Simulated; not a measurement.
# Timings for CuAl16N16: PBE, HSE06 and more

The system is a supercell of composition CuAl16N16 with a charge of −1 per cell. A run at the HSE06 level (33 atoms, 1×1×1 shifted k mesh) needed 8.5 s, on one NVIDIA H100 GPU and 2 threads of an AMD EPYC 7R13 (Zen 3), building on an earlier run.

Cell: 33 atoms, edges of 6.260, 6.260 and 10.036 Å, angles of 90°, 90° and 120°, 10.32 Å³ per atom. Single points with forces, computed with an electronic-structure code. Settings: a 1×1×1 shifted k mesh; no spin polarisation. Hardware for each run: one NVIDIA H100 GPU and 2 threads of an AMD EPYC 7R13 (Zen 3).
- LDA (plane waves to 420 eV with PAW): 1.7 s; gap 1.95 eV, largest force 0.216 eV/Å
- PBE (plane waves to 550 eV with PAW): 3.4 s; gap 1.98 eV, largest force 0.010 eV/Å
- r²SCAN (plane waves to 500 eV with PAW): 1.8 s; gap 2.34 eV, largest force 0.197 eV/Å
- HSE06 (plane waves to 420 eV with PAW; started from an earlier run; also populations and analysis of states): 8.5 s; gap 2.84 eV, largest force 0.291 eV/Å

No ratio to PBE is drawn for r²SCAN or HSE06, since the runs differ in settings. From LDA to HSE06 the gap goes from 1.95 to 2.84 eV. At one k point in this cell, the results of HSE06 may be off.

Each time is the wall time of a single run on a host shared with other jobs, which makes it rough. Other jobs may have used the GPU too. The program was a development build of December 2026, and later builds may differ in speed. Gaps lie between the cell's highest filled and lowest empty level on the k mesh. The 1×1×1 mesh is coarse, and a denser one would cost more. The results hold for the settings shown, and need not be converged.
